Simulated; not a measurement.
# The cost of calculations on C4H6BrNO

C4H6BrNO (SMILES NC(=O)CC=CBr) has 13 atoms, and is taken here as neutral and with spin multiplicity 1. A run at the CCSD(T)/def2-SVP level (146 basis functions) took 39 s, on 4 threads of an Arm Neoverse V2. Every run below took under a minute.

Neighbour distances include: C–Br 1.91 Å, C–O 1.21 Å, C–N 1.36 Å, C–C 1.33 to 1.54 Å. Single points, computed with an electronic-structure code. Hardware for each run: 4 threads of an Arm Neoverse V2.

| Method | Basis | Energy (hartree) | Correlation energy (hartree) | Wall time | Notes |
| --- | --- | --- | --- | --- | --- |
| MP2 | def2-TZVPP (318 functions) | −2858.16473 | −1.36209 | 11 s | 15 frozen orbitals |
| CCSD(T) | def2-SVP (146 functions) | −2857.35144 | −1.19267 | 39 s | 15 frozen orbitals |

No cost ratio is given, since the runs differ in settings.

Another geometry was used too. Neighbour distances include: C–Br 1.90 Å, C–O 1.21 Å, C–N 1.35 Å, C–C 1.32 to 1.54 Å. Single point, run with an electronic-structure code. Settings: def2-SVP (146 functions); no search from other starts. r²SCAN-D4 took 2.0 s on 4 threads of an Arm Neoverse V2. Result: energy −2859.47699 hartree.

The CCSD(T)/def2-SVP run was launched with `dft run input.yaml --threads 4 --pin off --max-ram 7830MiB --events-out events.jsonl --progress --plain --runs-dir runs`.

Times are wall-clock times, each measured once on a host shared with other jobs, which makes it rough. The times of the program are those of a development build of December 2026. Unless noted, its times include a search for a lower state from other starts. Results belong to these settings; their convergence is not shown here.
